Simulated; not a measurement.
# CH7ClOSi2: results and run times by method

CH7ClOSi2 (SMILES C[SiH](Cl)[SiH2]O) has 12 atoms, and is taken here as neutral and with spin multiplicity 1. A run at the CCSD(T)/def2-TZVPP level (286 basis functions) needed 4.7 min, on 4 threads of an Arm Neoverse V1. Every run below took under five minutes.

Neighbour distances include: Si–Cl 2.09 Å, Si–Si 2.35 Å, Si–O 1.65 Å, Si–C 1.86 Å. Single points, computed with an electronic-structure code. Each run used 4 threads of an Arm Neoverse V1.

| Method | Basis | Energy (hartree) | Correlation energy (hartree) | HOMO–LUMO gap (eV) | Dipole (D) | Wall time | Notes |
| --- | --- | --- | --- | --- | --- | --- | --- |
| PBE-D4 | def2-TZVPP (286 functions) | −1156.29412 | – | 4.91 | 1.30 | 3.5 s | also forces |
| r²SCAN-D4 | def2-TZVPP (286 functions) | −1156.77496 | – | 5.50 | 1.35 | 7.0 s | also forces |
| B3LYP-D4 | def2-TZVPP (286 functions) | −1156.99698 | – | 6.61 | 1.38 | 7.5 s | also forces |
| PBE0-D4 | def2-TZVPP (286 functions) | −1156.39927 | – | 6.98 | – | 4.7 s |  |
| ωB97X-V | def2-TZVPP (286 functions) | −1156.72241 | – | 11.31 | – | 12 s |  |
| B2PLYP | def2-TZVPP (286 functions) | −1156.45570 | – | – | – | 7.5 s | 17 frozen orbitals |
| MP2 | def2-QZVPP (534 functions) | −1155.32814 | −0.92348 | – | – | 31 s | 17 frozen orbitals |
| CCSD(T) | def2-TZVPP (286 functions) | −1155.31758 | −0.94949 | – | – | 4.7 min | 17 frozen orbitals |

At the same numerical settings on the same kind of machine, r²SCAN-D4/def2-TZVPP took about 2.0 times as long as PBE-D4/def2-TZVPP, and B3LYP-D4/def2-TZVPP about 2.2 times. No ratio to PBE-D4/def2-TZVPP is drawn for the other higher levels, since the runs differ in settings.

The CCSD(T)/def2-TZVPP run was launched with `dft run in.yaml --threads 4 --pin off --events-out ev --progress --plain --max-ram 10444MiB`.

Times are wall-clock times, each measured once on a host shared with other jobs, which makes it rough. The times of the program are those of a development build of December 2026. Unless noted, its times include a search for a lower state from other starts. Results belong to these settings; their convergence is not shown here.
